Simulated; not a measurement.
# The cost of calculations on Ge2SiNH5

Ge2SiNH5 has 9 atoms, and is taken here as neutral and with spin multiplicity 1. A run at the r²SCAN-D4/def2-SVP level (121 basis functions) needed 1.3 s, on 2 threads of an Intel Xeon 6975P-C (Granite Rapids).

Neighbour distances: Ge–N 1.66 to 1.81 Å, Ge–H 1.68 Å, Si–H 1.46 to 1.47 Å. No bond of normal length joins Ge2NH and SiH4, which come within 3.03 Å. Single points, run with an electronic-structure code. Hardware for each run: 2 threads of an Intel Xeon 6975P-C (Granite Rapids).
- r²SCAN-D4 (def2-SVP, 121 functions; no search from other starts): 1.3 s; energy −4500.47563 hartree, HOMO–LUMO gap 2.08 eV
- HF (STO-3G, 55 functions): 0.28 s; energy −4445.68112 hartree

No cost ratio is given, since the runs differ in settings.

The r²SCAN-D4/def2-SVP run was launched with `dft run input.yaml --threads 2 --pin off --max-ram 4350MiB --events-out events.jsonl --progress --plain --runs-dir runs`.

Each time is the wall time of a single run on a shared host, where other jobs can slow it. The program was a development build of December 2026, and later builds may differ in speed. Unless noted, its times include a search for a lower state from other starts. The results hold for the settings shown, and need not be converged.
